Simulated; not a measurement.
# Timings for C5H6CuNO: PBE and PBE0

C5H6CuNO has 14 atoms, and is taken here with a charge of −1 and with spin multiplicity 2. A run at the PBE0-D4/def2-TZVPD level (364 basis functions) took 2.2 min, on 4 threads of an AMD EPYC 7R43 (Zen 3).

Neighbour distances include: Cu–O 1.76 Å, Cu–N 1.85 Å, C–N 1.36 Å, C–C 1.39 to 1.40 Å. Single points, computed with an electronic-structure code. Settings: def2-TZVPD (364 functions); unrestricted; no search from other starts. Each one ran with 4 threads of an AMD EPYC 7R43 (Zen 3).

| Method | Energy (hartree) | Wall time | Notes |
| --- | --- | --- | --- |
| PBE-D4 | −1964.20827 | 23 s | started from an earlier run |
| PBE0-D4 | −1964.20834 | 2.2 min |  |

No cost ratio is given, since the runs differ in settings. The highest filled level lies above zero in at least one run, where the extra charge is then held only by the finite basis.

The PBE0-D4 run was launched with `dft run in.yaml --threads 4 --pin off --events-out ev --progress --plain --max-ram 4787MiB`.

Times are wall-clock times, each measured once on a host shared with other jobs, which makes it rough. The program was a development build of December 2026, and later builds may differ in speed. Results belong to these settings; their convergence is not shown here.
